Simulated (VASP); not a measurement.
# The cost of calculations on CeH2

The system is a crystal of composition CeH2. A run at the r²SCAN+U level (3 atoms, 8×8×8 k mesh) needed 3.5 min in VASP, with 1 MPI rank on an Intel Xeon Platinum 8559C (Emerald Rapids).

Cell: 3 atoms, space group Fm-3m, edges of 3.953 Å, angles of 60°, 14.56 Å³ per atom. Single points with populations, run with VASP 6.6.1. Settings: spin-polarised.

| Method | Basis | k mesh | Gap (eV) | Pressure (GPa) | Net moment (μB) | Wall time | Hardware | Notes |
| --- | --- | --- | --- | --- | --- | --- | --- | --- |
| PBE | PAW (Ce, H), 900 eV | 15×15×15 | none | −3.7 | 0.97 | 11 min | 1 MPI rank, Intel Xeon Platinum 8259CL (Cascade Lake) |  |
| r²SCAN+U | PAW (Ce, H), 800 eV | 8×8×8 | none | −5.4 | 0.70 | 3.5 min | 1 MPI rank, Intel Xeon Platinum 8559C (Emerald Rapids) | U = 8 eV on Ce |

No ratio is drawn from the two times, since the runs differ in hardware and settings. The time of r²SCAN+U includes a first step with PBE, which took 57 s.

Each step of the r²SCAN+U run was launched with `mpirun -np 1 vasp_std > vasp.out`.

Each time is the wall time of a single run on a host shared with other jobs, which makes it rough. Some runs may not have reached the lowest state. Results belong to these settings; their convergence is not shown here.
